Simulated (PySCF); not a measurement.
# C3H7AsBN: results and run times by method

C3H7AsBN (SMILES NB([AsH2])C1=CC1) has 13 atoms, and is taken here as neutral and with spin multiplicity 1. A run at the PBE0/def2-TZVP level (245 basis functions) took 13 s in PySCF, on 1 thread of an AMD EPYC 7B13 (Zen 3).

Neighbour distances include: B–As 2.04 Å, B–N 1.39 Å, C–C 1.31 to 1.53 Å, B–C 1.52 Å. NMR calculation, run with PySCF 2.14.0 (with in-house routines). Settings: pcSseg-1 (161 functions); density fitting; continuum solvent, tetrahydrofuran. ωB97X-D took 19 s on 1 thread of an AMD EPYC 7B13 (Zen 3). Result: mean C shielding 99.9 ppm, mean H shielding 28.39 ppm, HOMO–LUMO gap 9.64 eV.

The geometry is the same as above. Single point, run with PySCF 2.14.0 (with in-house routines). Settings: def2-TZVP (245 functions); density fitting; continuum solvent, tetrahydrofuran. PBE0 took 13 s on 1 thread of an AMD EPYC 7B13 (Zen 3). Result: energy −2433.53396 hartree, HOMO–LUMO gap 6.00 eV, dipole 3.17 D.

Times are wall-clock times, each measured once on a host shared with other jobs, which makes it rough. Results belong to these settings; their convergence is not shown here.
